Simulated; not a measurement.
# What PBE0 and ωB97M-V cost for C3H6N2O

C3H6N2O (SMILES NC1(CO)C=N1) has 12 atoms, and is taken here as neutral and with spin multiplicity 3, which need not be its ground state. A run at the ωB97M-V/aug-cc-pVDZ level (192 basis functions) took 57 s, on 4 threads of an Arm Neoverse V1. Every run below took under a minute.

Neighbour distances include: C–O 1.41 Å, C–N 1.25 to 1.54 Å, C–C 1.43 to 1.50 Å, O–H 0.96 Å. Single points, run with an electronic-structure code. Settings: unrestricted. Hardware for each run: 4 threads of an Arm Neoverse V1.

| Method | Basis | Energy (hartree) | Dipole (D) | Wall time | Notes |
| --- | --- | --- | --- | --- | --- |
| PBE0-D3(BJ) | 6-31G (66 functions) | −301.97701 | – | 1.0 s | no search from other starts |
| ωB97M-V | aug-cc-pVDZ (192 functions) | −302.36923 | 1.48 | 57 s | also forces |

No ratio is drawn from the two times, since the runs differ in settings.

The ωB97M-V/aug-cc-pVDZ run was launched with `dft run in.yaml --threads 4 --pin off --events-out ev --progress --plain --max-ram 10444MiB`.

Each time is the wall time of a single run on a shared host, where other jobs can slow it. The program was a development build of December 2026, and later builds may differ in speed. Unless noted, its times include a search for a lower state from other starts. Results belong to these settings; their convergence is not shown here.
